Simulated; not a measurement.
# What HF and r²SCAN cost for C3H2NaO

C3H2NaO has 7 atoms, and is taken here as neutral and with spin multiplicity 2. A run at the r²SCAN-D4/def2-SVP level (81 basis functions) finished in 5.4 s, on 2 threads of an Intel Xeon at 2.5 GHz (Skylake/Cascade Lake). Every run below took under ten seconds.

Neighbour distances include: Na–O 2.08 Å, Na–C 2.30 to 2.78 Å, C–O 1.21 Å, C–C 1.37 to 1.38 Å. Single points, run with an electronic-structure code. Settings: unrestricted. Hardware for each run: 2 threads of an Intel Xeon at 2.5 GHz (Skylake/Cascade Lake).
- r²SCAN-D4 (def2-SVP, 81 functions; no search from other starts): 5.4 s; energy −352.59978 hartree
- HF (STO-3G, 31 functions): 1.0 s; energy −346.95166 hartree

No cost ratio is given, since the runs differ in settings.

The r²SCAN-D4/def2-SVP run was launched with `dft run input.yaml --threads 2 --pin off --max-ram 4350MiB --events-out events.jsonl --progress --plain --runs-dir runs`.

Times are wall-clock times, each measured once on a shared host, where other jobs can slow it. The times of the program are those of a development build of December 2026. Unless noted, its times include a search for a lower state from other starts. The results hold for the settings shown, and need not be converged.
